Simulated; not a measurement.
# AlNH3F: results and run times by method

AlNH3F has 6 atoms, and is taken here as neutral and with spin multiplicity 1. A geometry optimisation at the CAM-B3LYP/def2-SVP level (61 basis functions) took 13 s, on 1 thread of an Arm Neoverse V1. Every run below took under a minute.

Neighbour distances at the start: Al–F 1.68 Å, N–H 1.02 to 1.04 Å. No bond of normal length joins AlF and NH3, which come within 2.24 Å. Geometry optimisation, run with an electronic-structure code. Settings: def2-SVP (61 functions). CAM-B3LYP took 13 s on 1 thread of an Arm Neoverse V1. Result: energy −398.63732 hartree, dipole 1.95 D.

Neighbour distances at the start: Al–F 1.70 Å, N–H 1.02 to 1.04 Å. No bond of normal length joins AlF and NH3, which come within 2.76 Å. Geometry optimisation, run with an electronic-structure code. Settings: def2-SVPD (91 functions). r²SCAN-D4 took 11 s on 2 threads of an Intel Xeon 6975P-C (Granite Rapids). Result: energy −398.59833 hartree, dipole 1.89 D.

The CAM-B3LYP/def2-SVP run was launched with `dft run input.yaml --threads 1 --pin off --max-ram 2048MiB --backend cpu --events-out ev --progress --plain --runs-dir out`.

Times are wall-clock times, each measured once on a shared host, where other jobs can slow it. The program was a development build of December 2026, and later builds may differ in speed. Unless noted, its times include a search for a lower state from other starts. The results hold for the settings shown, and need not be converged.
